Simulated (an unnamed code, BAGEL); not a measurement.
# GeNH2Br: results and run times by method

GeNH2Br (SMILES [NH2][Ge][Br]) has 5 atoms, and is taken here as neutral and with spin multiplicity 1. A run at the B3LYP/6-31G* level (82 basis functions) took 9.3 s in BAGEL, on 1 thread of an Arm Neoverse V2. Every run below took under five minutes.

Neighbour distances: Ge–Br 2.37 Å, Ge–N 1.81 Å, N–H 1.01 Å. Single points, computed with BAGEL 1.2.2. Settings: density fitting with qzvpp-jkfit. Each run used 1 thread of an Arm Neoverse V2.

| Method | Basis | Energy (hartree) | HOMO–LUMO gap (eV) | Dipole (D) | Wall time |
| --- | --- | --- | --- | --- | --- |
| HF | 6-31G* (82 functions) | −4702.85116 | 10.83 | 3.45 | 3.9 s |
| B3LYP | 6-31G* (82 functions) | −4706.65563 | 5.11 | 3.34 | 9.3 s |
| PBE0 | cc-pVDZ (78 functions) | −4706.49809 | 5.51 | 3.20 | 11 s |

On like hardware and at like settings, B3LYP/6-31G* took about 2.4 times as long as HF/6-31G*. No ratio to HF/6-31G* is drawn for PBE0/cc-pVDZ, since the runs differ in settings.

Neighbour distances at the start: Ge–Br 2.40 Å, Ge–N 1.83 Å, N–H 1.03 Å. Geometry optimisation, run with the unnamed code. Settings: def2-TZVP. MP2 took 2.7 min on 1 thread of an Arm Neoverse N1. Result: energy −4704.20182 hartree, correlation energy −0.71295 hartree.

The B3LYP/6-31G* run was launched with `BAGEL_NUM_THREADS=1 BAGEL input.json > input.out`.

Times are wall-clock times, each measured once on a host shared with other jobs, which makes it rough. The times of the unnamed code are those of a development build of December 2026. Unless noted, its times include a search for a lower state from other starts. Results belong to these settings; their convergence is not shown here.
